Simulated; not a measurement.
# What ωB97M-V and PBE-QIDH cost for C3H9AlB2

C3H9AlB2 (SMILES C[B]1C[BH][Al]1[CH3]) has 15 atoms, and is taken here as neutral and with spin multiplicity 3, which need not be its ground state. A run at the PBE-QIDH/aug-cc-pVDZ level (223 basis functions) took 69 s, on 4 threads of an Intel Xeon 6975P-C (Granite Rapids). Every run below took under five minutes.

Neighbour distances include: Al–C 1.96 Å, Al–B 2.10 to 2.16 Å, B–C 1.53 to 1.58 Å, C–H 1.09 to 1.15 Å. Single points with forces, computed with an electronic-structure code. Settings: unrestricted. Hardware for each run: 4 threads of an Intel Xeon 6975P-C (Granite Rapids).
- ωB97M-V (6-31++G**, 166 functions): 32 s; energy −411.59518 hartree, dipole 1.32 D
- PBE-QIDH (aug-cc-pVDZ, 223 functions; 10 frozen orbitals): 69 s; energy −411.24563 hartree

No ratio is drawn from the two times, since the runs differ in settings.

The PBE-QIDH/aug-cc-pVDZ run was launched with `dft run in.yaml --threads 4 --pin off --events-out ev --progress --plain --max-ram 10444MiB`.

Each time is the wall time of a single run on a shared host, where other jobs can slow it. The program was a development build of December 2026, and later builds may differ in speed. Unless noted, its times include a search for a lower state from other starts. Results belong to these settings; their convergence is not shown here.
